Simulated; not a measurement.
# What PBE and CCSD(T) cost for C3H10AlN

C3H10AlN (SMILES C[CH]([AlH2])CN) has 15 atoms, and is taken here as neutral and with spin multiplicity 1. A run at the CCSD(T)/def2-TZVPP level (306 basis functions) took 14 min, on 4 threads of an Arm Neoverse V1.

Neighbour distances include: Al–C 1.97 Å, C–N 1.46 Å, C–C 1.52 to 1.53 Å, Al–H 1.59 Å. Single points, computed with an electronic-structure code. Each one ran with 4 threads of an Arm Neoverse V1.

| Method | Basis | Energy (hartree) | Correlation energy (hartree) | HOMO–LUMO gap (eV) | Dipole (D) | Wall time | Notes |
| --- | --- | --- | --- | --- | --- | --- | --- |
| PBE-D4 | def2-TZVPP (306 functions) | −417.19168 | – | 3.23 | 1.32 | 3.6 s | also forces |
| r²SCAN-D4 | def2-TZVPP (306 functions) | −417.42806 | – | 3.85 | 1.30 | 6.5 s | also forces |
| PBE0-D4 | def2-TZVPP (306 functions) | −417.24279 | – | 5.45 | – | 3.9 s |  |
| ωB97M-V | def2-TZVPP (306 functions) | −417.44738 | – | 9.39 | 1.29 | 15 s | also forces |
| ωB97X-V | def2-TZVPP (306 functions) | −417.47503 | – | 9.78 | – | 9.5 s |  |
| B2PLYP | def2-TZVPP (306 functions) | −417.28309 | – | – | – | 8.0 s | 9 frozen orbitals |
| MP2 | def2-QZVPP (598 functions) | −416.73579 | −0.88346 | – | – | 37 s | 9 frozen orbitals |
| CCSD(T) | def2-TZVPP (306 functions) | −416.75517 | −0.91856 | – | – | 14 min | 9 frozen orbitals |

On like hardware and at like settings, r²SCAN-D4/def2-TZVPP took about 1.8 times as long as PBE-D4/def2-TZVPP, and ωB97M-V/def2-TZVPP about 4.2 times. No ratio to PBE-D4/def2-TZVPP is drawn for the other higher levels, since the runs differ in settings.

The CCSD(T)/def2-TZVPP run was launched with `dft run in.yaml --threads 4 --pin off --events-out ev --progress --plain --max-ram 10444MiB`.

Each time is the wall time of a single run on a host shared with other jobs, which makes it rough. The times of the program are those of a development build of December 2026. Unless noted, its times include a search for a lower state from other starts. The results hold for the settings shown, and need not be converged.
